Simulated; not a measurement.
# Timings for BH2OF2: HF and B3LYP

BH2OF2 has 6 atoms, and is taken here as neutral and with spin multiplicity 2. A geometry optimisation at the B3LYP/def2-SVPD level (105 basis functions) took 62 s, on 4 threads of an Arm Neoverse V1. Every run below took under five minutes.

Neighbour distances at the start: B–F 1.33 Å, B–O 1.34 Å, O–H 0.97 Å, B–H 1.19 Å. No bond of normal length joins BH2OF and F, which come within 2.34 Å. Geometry optimisation, run with an electronic-structure code. Settings: def2-SVPD (105 functions); unrestricted. B3LYP took 62 s on 4 threads of an Arm Neoverse V1. Result: energy −300.75510 hartree, dipole 0.53 D.

Neighbour distances at the start: B–F 1.32 Å, B–O 1.33 Å, O–H 0.95 Å, B–H 1.19 Å. No bond of normal length joins BH2OF and F, which come within 2.35 Å. Geometry optimisation, computed with an electronic-structure code. Settings: def2-SVP (66 functions); unrestricted. HF took 14 s on 1 thread of an Arm Neoverse V1. Result: energy −299.39317 hartree, dipole 1.10 D.

The B3LYP/def2-SVPD run was launched with `dft run input.yaml --threads 4 --pin off --max-ram 5120MiB --backend cpu --events-out ev --progress --plain --runs-dir out`.

Times are wall-clock times, each measured once on a shared host, where other jobs can slow it. The program was a development build of December 2026, and later builds may differ in speed. Unless noted, its times include a search for a lower state from other starts. Results belong to these settings; their convergence is not shown here.
